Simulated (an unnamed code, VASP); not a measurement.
The cost of calculations on CaB2C6

The system is a crystal of composition CaB2C6. A relaxation of cell and atoms at the r²SCAN+rVV10 level (9 atoms, 8×8×6 k mesh) finished in 34 s in the unnamed code, on 4 threads of an AMD EPYC 9R45 (Zen 5).

Starting cell: 9 atoms, space group C2/m, edges of 9.280, 9.280 and 4.186 Å, angles of 116.2°, 116.2° and 16.9°, 10.42 Å³ per atom. Relaxation of cell and atoms, run with the unnamed code. Settings: plane waves to 500 eV with PAW; an 8×8×6 k mesh; no spin polarisation. r²SCAN+rVV10 took 34 s on 4 threads of an AMD EPYC 9R45 (Zen 5). Result: relaxed volume 10.37 Å³/atom, no gap.

The cell is the same as at the start above. Single point with forces and stress, computed with VASP 6.6.1. Settings: plane waves to 600 eV with PAW (B, C, Ca_sv); an 8×8×4 k mesh; no spin polarisation; PBEsol. Result: no gap, pressure 0.3 GPa, largest force 0.095 eV/Å.

The r²SCAN+rVV10 run was launched with:
    dft run input.yaml --threads 4 --pin off --max-ram 4608MiB --backend cpu --events-out ev --progress --plain --runs-dir out

Times are wall-clock times, each measured once on a shared host, where other jobs can slow it. The unnamed code was a development build of December 2026, and later builds may differ in speed. The results hold for the settings shown, and need not be converged.
